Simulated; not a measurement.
# C3H2Zn at 2 levels of theory: results, times and hardware

C3H2Zn has 6 atoms, and is taken here as neutral and with spin multiplicity 1. A run at the r²SCAN-D4/def2-SVP level (83 basis functions) took 1.5 s, on 2 threads of an Arm Neoverse V2.

Neighbour distances: Zn–C 2.10 Å, C–C 1.32 to 1.46 Å, C–H 1.06 Å. Single points, run with an electronic-structure code. Hardware for each run: 2 threads of an Arm Neoverse V2.
- r²SCAN-D4 (def2-SVP, 83 functions; no search from other starts): 1.5 s; energy −1894.30686 hartree
- HF (STO-3G, 35 functions): 1.2 s; energy −1870.38195 hartree

No cost ratio is given, since the runs differ in settings.

The r²SCAN-D4/def2-SVP run was launched with `dft run input.yaml --threads 2 --pin off --max-ram 4350MiB --events-out events.jsonl --progress --plain --runs-dir runs`.

Each time is the wall time of a single run on a host shared with other jobs, which makes it rough. The times of the program are those of a development build of December 2026. Unless noted, its times include a search for a lower state from other starts. The results hold for the settings shown, and need not be converged.
